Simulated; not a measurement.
# SnO2: results and run times by method

The system is a periodic cell of composition SnO2. A run at the PBE0 level (72 atoms, 1×1×1 shifted k mesh) took 8.2 min, on 7 threads of an Arm Neoverse V2. Every run below took under ten minutes.

Cell: 72 atoms, space group P1, edges of 9.538, 9.538 and 9.636 Å, angles of 90°, 12.18 Å³ per atom. Single points with forces, populations and analysis of states, run with an electronic-structure code. Settings: plane waves to 420 eV with PAW; a 1×1×1 shifted k mesh; no spin polarisation; symmetry off. Each run used 7 threads of an Arm Neoverse V2.
- PBEsol (also stress): 42 s; gap 1.78 eV, largest force 15.242 eV/Å
- PBE0: 8.2 min; gap 4.21 eV, largest force 15.686 eV/Å

No cost ratio is given, since the runs differ in settings. From PBEsol to PBE0 the gap goes from 1.78 to 4.21 eV. The forces show that the atoms are well away from equilibrium.

Each time is the wall time of a single run on a host shared with other jobs, which makes it rough. The times of the program are those of a development build of December 2026. Gaps are read on the k mesh, which can miss the band edges. The results hold for the settings shown, and need not be converged.
